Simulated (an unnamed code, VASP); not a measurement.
# How long does HSE06 take for HgCdSe2?

The system is a crystal of composition HgCdSe2. A run at the HSE06 level (4 atoms, 4×4×2 k mesh) finished in 48 s in the unnamed code, on 4 threads of an Arm Neoverse N1.

Cell: 4 atoms, space group P-4m2, edges of 4.361, 4.361 and 6.141 Å, angles of 90°, 29.20 Å³ per atom. Single points with forces and stress, computed with the unnamed code. Settings: no spin polarisation.
- PBE (plane waves to 420 eV with PAW; 6×6×4 mesh; also bands on a path): 14 s on 2 threads of an Arm Neoverse N1; no gap, pressure 1.6 GPa, largest force 0.014 eV/Å
- r²SCAN (plane waves to 500 eV with PAW; 6×6×4 mesh): 24 s on 2 threads of an Arm Neoverse N1; gap 0.15 eV, pressure 0.0 GPa, largest force 0.001 eV/Å
- HSE06 (plane waves to 420 eV with PAW; 4×4×2 mesh): 48 s on 4 threads of an Arm Neoverse N1; gap 0.62 eV, pressure 0.1 GPa, largest force 0.047 eV/Å

No ratio to PBE is drawn for r²SCAN or HSE06, since the runs differ in hardware or settings.

Starting cell: 4 atoms, space group P-4m2, edges of 4.408, 4.408 and 6.216 Å, angles of 90°, 30.20 Å³ per atom. Relaxation of cell and atoms, run with VASP 6.6.1. Settings: plane waves to 600 eV with PAW (Cd, Hg, Se); a 6×6×4 k mesh; no spin polarisation; r²SCAN. Result: relaxed volume 29.31 Å³/atom, gap 0.13 eV.

The HSE06 run was launched with `dft run input.yaml --threads 4 --pin off --max-ram 3686MiB --backend cpu --events-out ev --progress --plain --runs-dir out`.

Each time is the wall time of a single run on a shared host, where other jobs can slow it. The times of the unnamed code are those of a development build of December 2026. Gaps are read on the k mesh, which can miss the band edges. The results hold for the settings shown, and need not be converged.
